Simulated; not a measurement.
How long does r²SCAN take for LiSiNH2O?

LiSiNH2O has 6 atoms, and is taken here as neutral and with spin multiplicity 1. A run at the r²SCAN-D4/def2-SVP level (65 basis functions) finished in 1.5 s, on 1 thread of an Arm Neoverse V2. Every run below took under ten seconds.

Neighbour distances: Si–O 1.56 Å, Si–N 1.56 Å, Li–O 1.64 Å. No bond of normal length joins LiSiNO, H and H, which come within 0.81 Å. Single points, computed with an electronic-structure code. Each one ran with 1 thread of an Arm Neoverse V2.

Method     Basis                    Energy (hartree)  Wall time  Notes
r²SCAN-D4  def2-SVP (65 functions)  −427.83914        1.5 s      no search from other starts
HF         STO-3G (26 functions)    −421.49312        0.16 s

No ratio is drawn from the two times, since the runs differ in settings.

The r²SCAN-D4/def2-SVP run was launched with:
    dft run input.yaml --threads 1 --pin off --max-ram 2610MiB --events-out events.jsonl --progress --plain --runs-dir runs

Times are wall-clock times, each measured once on a shared host, where other jobs can slow it. The times of the program are those of a development build of December 2026. Unless noted, its times include a search for a lower state from other starts. Results belong to these settings; their convergence is not shown here.
